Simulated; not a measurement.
# What r²SCAN and CCSD(T) cost for CH3CuN

CH3CuN has 6 atoms, and is taken here as neutral and with spin multiplicity 2. A run at the CCSD(T)/def2-SVP level (74 basis functions) needed 19 s, on 1 thread of an Intel Xeon 6975P-C (Granite Rapids). Every run below took under a minute.

Neighbour distances include: Cu–N 2.33 Å, Cu–C 2.08 Å, C–N 1.31 Å, N–H 1.03 Å. Single points, run with an electronic-structure code. Settings: unrestricted. Hardware for each run: 1 thread of an Intel Xeon 6975P-C (Granite Rapids).

| Method | Basis | Energy (hartree) | Correlation energy (hartree) | Dipole (D) | Wall time | Notes |
| --- | --- | --- | --- | --- | --- | --- |
| PBE0 | def2-TZVPD (149 functions) | −1734.80004 | – | 1.43 | 5.7 s | also forces |
| MP2 | def2-TZVPP (168 functions) | −1734.18919 | −1.22204 | – | 33 s | 7 frozen orbitals |
| CCSD(T) | def2-SVP (74 functions) | −1733.31736 | −0.69460 | – | 19 s | 7 frozen orbitals |

No ratio to PBE0/def2-TZVPD is drawn for MP2/def2-TZVPP or CCSD(T)/def2-SVP, since the runs differ in settings. ⟨S²⟩ of the unrestricted determinant reaches 0.92, against 0.75 for a pure spin state.

Another geometry was used too. Neighbour distances include: Cu–N 1.82 Å, Cu–C 1.91 Å, C–N 1.42 Å, N–H 1.02 Å. Single point, computed with an electronic-structure code. Settings: def2-SVP (74 functions); unrestricted; no search from other starts. r²SCAN-D4 took 2.3 s on 1 thread of an Intel Xeon 6975P-C (Granite Rapids). Result: energy −1734.71725 hartree.

The CCSD(T)/def2-SVP run was launched with `dft run input.yaml --threads 1 --pin off --max-ram 2610MiB --events-out events.jsonl --progress --plain --runs-dir runs`.

Each time is the wall time of a single run on a shared host, where other jobs can slow it. The times of the program are those of a development build of December 2026. Unless noted, its times include a search for a lower state from other starts. Results belong to these settings; their convergence is not shown here.
